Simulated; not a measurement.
# What PBEsol and HSE06 cost for NbCd15Si16P32

The system is a supercell of composition NbCd15Si16P32 with a charge of +3 per cell. A run at the HSE06 level (64 atoms, 1×1×1 shifted k mesh) finished in 35 s, on one NVIDIA GB300 GPU and 8 threads of an Arm Neoverse V2. Every run below took under a minute.

Cell: 64 atoms, edges of 11.289, 11.289 and 10.501 Å, angles of 90°, 20.91 Å³ per atom. Single point with forces, populations and analysis of states, run with an electronic-structure code. Settings: plane waves to 420 eV with PAW; a 1×1×1 shifted k mesh; no spin polarisation; symmetry off. HSE06 took 35 s on one NVIDIA GB300 GPU and 8 threads of an Arm Neoverse V2. Result: gap 0.76 eV, largest force 0.297 eV/Å.

Starting cell: 64 atoms, edges of 11.289, 11.289 and 10.501 Å, angles of 90°, 20.91 Å³ per atom. Its atoms' positions may differ from those above. Relaxation of the atoms, run with an electronic-structure code. Further output: populations. Settings: plane waves to 420 eV with PAW; a 1×1×1 shifted k mesh; no spin polarisation; symmetry off. PBEsol took 7.0 s on one NVIDIA GB300 GPU and 8 threads of an Arm Neoverse V2. Result: gap 0.30 eV.

The HSE06 run was launched with `dft run in.yaml --threads 8 --pin off --max-ram 118750MiB --runs-dir r --events-out ev --progress --plain --backend cuda --devices 0,`.

Times are wall-clock times, each measured once on a host shared with other jobs, which makes it rough. Other jobs may have used the GPU too. The program was a development build of December 2026, and later builds may differ in speed. Gaps lie between the cell's highest filled and lowest empty level on the k mesh. Results belong to these settings; their convergence is not shown here.
